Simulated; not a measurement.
# Na5Li3F8: results and run times by method

The system is a periodic cell of composition Na5Li3F8. A run at the HSE06 level (64 atoms, 1×1×1 k mesh) finished in 14 s, on one NVIDIA GB300 GPU and 8 threads of an Arm Neoverse V2.

Cell: 64 atoms, space group P1, edges of 8.887 Å, angles of 90°, 10.97 Å³ per atom. Single points with forces, populations and analysis of states, computed with an electronic-structure code. Settings: a 1×1×1 k mesh; no spin polarisation. Each run used one NVIDIA GB300 GPU and 8 threads of an Arm Neoverse V2.
- r²SCAN (plane waves to 500 eV with PAW): 4.2 s; gap 7.66 eV, largest force 0.040 eV/Å
- HSE06 (plane waves to 420 eV with PAW): 14 s; gap 9.02 eV, largest force 0.057 eV/Å

No ratio is drawn from the two times, since the runs differ in settings.

The HSE06 run was launched with `dft run in.yaml --threads 8 --pin off --max-ram 76000MiB --runs-dir r --events-out ev --progress --plain --backend cuda --devices 0,`.

Each time is the wall time of a single run on a host shared with other jobs, which makes it rough. Other jobs may have used the GPU too. The times of the program are those of a development build of December 2026. Gaps are read on the k mesh, which can miss the band edges. The 1×1×1 mesh is coarse, and a denser one would cost more. Results belong to these settings; their convergence is not shown here.
